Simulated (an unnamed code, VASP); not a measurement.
# What HSE06 cost for Ga10Si16As10

The system is an interface cell of composition Ga10Si16As10. A run at the HSE06 level (36 atoms, 4×3×1 k mesh) finished in 30 s in the unnamed code, on one NVIDIA GB200 GPU and 8 threads of an Arm Neoverse V2.

Cell: 36 atoms, edges of 3.842, 5.433 and 35.892 Å, angles of 90°. Single point with forces, populations and analysis of states, run with the unnamed code. Settings: plane waves to 420 eV with PAW; a 4×3×1 k mesh; no spin polarisation. HSE06 took 30 s on one NVIDIA GB200 GPU and 8 threads of an Arm Neoverse V2. Result: gap 1.05 eV, largest force 0.098 eV/Å.

Another structure of this composition: 36 atoms, edges of 3.842, 5.433 and 35.980 Å, angles of 90°. Single point with forces and stress, run with VASP 6.6.1. Settings: plane waves to 400 eV with PAW (As, Ga_d, Si); a 6×4×1 k mesh; no spin polarisation; PBEsol with 1 MPI rank on an AMD EPYC (Zen 5). Result: gap 0.52 eV, largest force 1.216 eV/Å.

The forces show that the atoms are well away from equilibrium.

The HSE06 run was launched with `dft run in.yaml --threads 8 --pin off --max-ram 118750MiB --runs-dir r --events-out ev --progress --plain --backend cuda --devices 0, --max-vram 170GiB`.

Each time is the wall time of a single run on a host shared with other jobs, which makes it rough. Other jobs may have used the GPU too. The unnamed code was a development build of December 2026, and later builds may differ in speed. Gaps lie between the cell's highest filled and lowest empty level on the k mesh. The results hold for the settings shown, and need not be converged.
